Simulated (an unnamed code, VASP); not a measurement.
# Timings for C65: PBE, HSE06 and more

The system is a supercell of composition C65.

Cell: 65 atoms, edges of 7.108 Å, angles of 90°, 5.52 Å³ per atom. Single points with forces and populations, computed with the unnamed code. Settings: no spin polarisation. Each run used one NVIDIA H100 GPU and 2 threads of an AMD EPYC 7R13 (Zen 3).
- PBE (plane waves to 420 eV with PAW; 1×1×1 shifted mesh; symmetry off; also analysis of states): 2.3 s; gap 0.84 eV, largest force 0.154 eV/Å
- PBEsol (plane waves to 420 eV with PAW; 2×2×2 shifted mesh; also stress): 2.2 s; gap 0.81 eV, largest force 0.319 eV/Å
- r²SCAN (plane waves to 500 eV with PAW; 1×1×1 shifted mesh; symmetry off; also analysis of states): 3.5 s; gap 0.95 eV, largest force 0.743 eV/Å

No ratio to PBE is drawn for r²SCAN, since the runs differ in settings.

The cell is the same as above. Single points with forces and stress, computed with VASP 6.6.1. Settings: plane waves to 520 eV with PAW (C); a 1×1×1 k mesh; no spin polarisation. Hardware for each run: 1 MPI rank on an AMD EPYC (Zen 5).
- PBEsol (also fields on a grid): gap 0.69 eV, pressure 16.7 GPa, largest force 0.651 eV/Å
- HSE06 (PRECFOCK = Fast): gap 1.84 eV, pressure 12.7 GPa, largest force 0.750 eV/Å

From PBEsol to HSE06 the gap goes from 0.69 to 1.84 eV. The forces show that the atoms are well away from equilibrium.

Another structure of this composition, at the start: 65 atoms, edges of 7.121 Å, angles of 90°, 5.55 Å³ per atom. Relaxation of the atoms, computed with the unnamed code. Settings: plane waves to 500 eV with PAW; a 2×2×2 shifted k mesh; no spin polarisation. r²SCAN took 57 s on 4 threads of an Intel Xeon Platinum 8259CL (Cascade Lake). Result: no gap.

Each step of the HSE06 run was launched with `mpirun -np 1 vasp_gam > vasp.out`.

Times are wall-clock times, each measured once on a shared host, where other jobs can slow it. Other jobs may have used the GPU too. The times of the unnamed code are those of a development build of December 2026. Gaps lie between the cell's highest filled and lowest empty level on the k mesh. The 1×1×1 mesh is coarse, and a denser one would cost more. The results hold for the settings shown, and need not be converged.
